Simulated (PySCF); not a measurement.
# How long does PBE0 take for C4H7GeNO2?

C4H7GeNO2 (SMILES COc1con[c]1[GeH3]) has 15 atoms, and is taken here as neutral and with spin multiplicity 1. A run at the PBE0/def2-SVP level (165 basis functions) finished in 12 s in PySCF, on 1 thread of an Arm Neoverse V1. Every run below took under a minute.

Neighbour distances include: Ge–C 1.92 Å, N–O 1.35 Å, C–O 1.35 to 1.41 Å, C–N 1.30 Å. NMR calculation with field gradients and fields on a grid, run with PySCF 2.14.0 (with in-house routines). Settings: pcSseg-1 (195 functions); density fitting; continuum solvent, methanol. mPW1PW91 took 44 s on 1 thread of an Arm Neoverse V1. Result: mean C shielding 56.5 ppm, mean H shielding 26.99 ppm, HOMO–LUMO gap 6.37 eV.

The geometry is the same as above. Single point, run with PySCF 2.14.0 (with in-house routines). Settings: def2-SVP (165 functions); density fitting; continuum solvent, methanol. PBE0 took 12 s on 1 thread of an Arm Neoverse V1. Result: energy −2437.56457 hartree, HOMO–LUMO gap 6.43 eV, dipole 4.81 D.

Each time is the wall time of a single run on a shared host, where other jobs can slow it. The results hold for the settings shown, and need not be converged.
